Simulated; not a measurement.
# What HF and r²SCAN cost for C6H4BCl

C6H4BCl (SMILES C#CC1=C(Cl)C=CB1) has 12 atoms, and is taken here as neutral and with spin multiplicity 1. A run at the r²SCAN-D4/def2-SVP level (136 basis functions) finished in 1.6 s, on 2 threads of an Intel Xeon 6975P-C (Granite Rapids). Every run below took under ten seconds.

Neighbour distances include: C–Cl 1.71 Å, C–C 1.20 to 1.48 Å, B–C 1.57 to 1.58 Å, C–H 1.05 to 1.08 Å. Single points, run with an electronic-structure code. Hardware for each run: 2 threads of an Intel Xeon 6975P-C (Granite Rapids).
- r²SCAN-D4 (def2-SVP, 136 functions; no search from other starts): 1.6 s; energy −715.45055 hartree, HOMO–LUMO gap 1.46 eV
- HF (STO-3G, 48 functions): 0.24 s; energy −705.55214 hartree

No cost ratio is given, since the runs differ in settings.

The r²SCAN-D4/def2-SVP run was launched with `dft run input.yaml --threads 2 --pin off --max-ram 5220MiB --events-out events.jsonl --progress --plain --runs-dir runs`.

Times are wall-clock times, each measured once on a shared host, where other jobs can slow it. The times of the program are those of a development build of December 2026. Unless noted, its times include a search for a lower state from other starts. Results belong to these settings; their convergence is not shown here.
